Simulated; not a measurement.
# Timings for Al7BN8: PBE, r²SCAN and more

The system is a crystal of composition Al7BN8. A relaxation of cell and atoms at the r²SCAN level (16 atoms, 4×4×4 k mesh) took 33 s, on 8 threads of an Arm Neoverse V2. Every run below took under a minute.

Starting cell: 16 atoms, space group Cm, edges of 5.755, 5.755 and 6.083 Å, angles of 105.3°, 105.3° and 116.2°, 9.79 Å³ per atom. Relaxations of cell and atoms, run with an electronic-structure code. Settings: a 4×4×4 k mesh; no spin polarisation. Each one ran with 8 threads of an Arm Neoverse V2.
- PBE (plane waves to 420 eV with PAW (an earlier set)): 17 s; relaxed volume 10.01 Å³/atom, gap 3.63 eV
- PBEsol (plane waves to 420 eV with PAW (an earlier set)): 20 s; relaxed volume 9.84 Å³/atom, gap 3.59 eV
- r²SCAN (plane waves to 500 eV with PAW (an earlier set)): 33 s; relaxed volume 9.81 Å³/atom, gap 4.34 eV

No ratio to PBE is drawn for r²SCAN, since the runs differ in settings.

The r²SCAN run was launched with `dft run input.yaml --threads 8 --pin off --max-ram 22528MiB --backend cpu --events-out ev --progress --plain --runs-dir out`.

Each time is the wall time of a single run on a host shared with other jobs, which makes it rough. The times of the program are those of a development build of December 2026. Gaps are read on the k mesh, which can miss the band edges. The results hold for the settings shown, and need not be converged.
